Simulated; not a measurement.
# C2H6AgN: results and run times by method

C2H6AgN has 10 atoms, and is taken here with a charge of −1 and with spin multiplicity 2. A run at the B3LYP-D4/STO-3G level (48 basis functions) needed 7.0 s, on 4 threads of an Intel Xeon 6975P-C (Granite Rapids). Every run below took under ten seconds.

Neighbour distances: Ag–N 2.06 Å, C–N 1.44 Å, C–H 1.09 to 1.10 Å. Single points, run with an electronic-structure code. Hardware for each run: 4 threads of an Intel Xeon 6975P-C (Granite Rapids).

| Method | Basis | Energy (hartree) | Wall time | Notes |
| --- | --- | --- | --- | --- |
| B3LYP-D4 | STO-3G (48 functions) | −5281.25964 | 7.0 s | restricted open-shell |
| r²SCAN0 | def2-SVP (103 functions) | −281.31724 | 8.0 s | unrestricted; core potential; also forces |

No ratio is drawn from the two times, since the runs differ in settings.

The B3LYP-D4/STO-3G run was launched with `dft run in.yaml --threads 4 --pin off --events-out ev --progress --plain --max-ram 10444MiB`.

Times are wall-clock times, each measured once on a shared host, where other jobs can slow it. The times of the program are those of a development build of December 2026. Unless noted, its times include a search for a lower state from other starts. The results hold for the settings shown, and need not be converged.
